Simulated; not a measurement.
C3H8MgSn at 2 levels of theory: results, times and hardware

C3H8MgSn has 13 atoms, and is taken here as neutral and with spin multiplicity 1. A run at the r²SCAN-D4/def2-SVP level (126 basis functions) took 6.9 s, on 2 threads of an Intel Xeon at 2.5 GHz (Skylake/Cascade Lake). Every run below took under ten seconds.

Neighbour distances include: Mg–Sn 2.74 Å, Sn–C 2.30 Å, Mg–C 2.34 Å, C–C 1.35 to 1.43 Å. Single points, computed with an electronic-structure code. Hardware for each run: 2 threads of an Intel Xeon at 2.5 GHz (Skylake/Cascade Lake).

Method     Basis                     Energy (hartree)  Wall time  Notes
r²SCAN-D4  def2-SVP (126 functions)  −533.27019        6.9 s      no search from other starts; core potential
HF         STO-3G (59 functions)     −6277.23109       2.7 s

No cost ratio is given, since the runs differ in settings.

The r²SCAN-D4/def2-SVP run was launched with:
    dft run input.yaml --threads 2 --pin off --max-ram 4350MiB --events-out events.jsonl --progress --plain --runs-dir runs

Times are wall-clock times, each measured once on a host shared with other jobs, which makes it rough. The program was a development build of December 2026, and later builds may differ in speed. Unless noted, its times include a search for a lower state from other starts. Results belong to these settings; their convergence is not shown here.
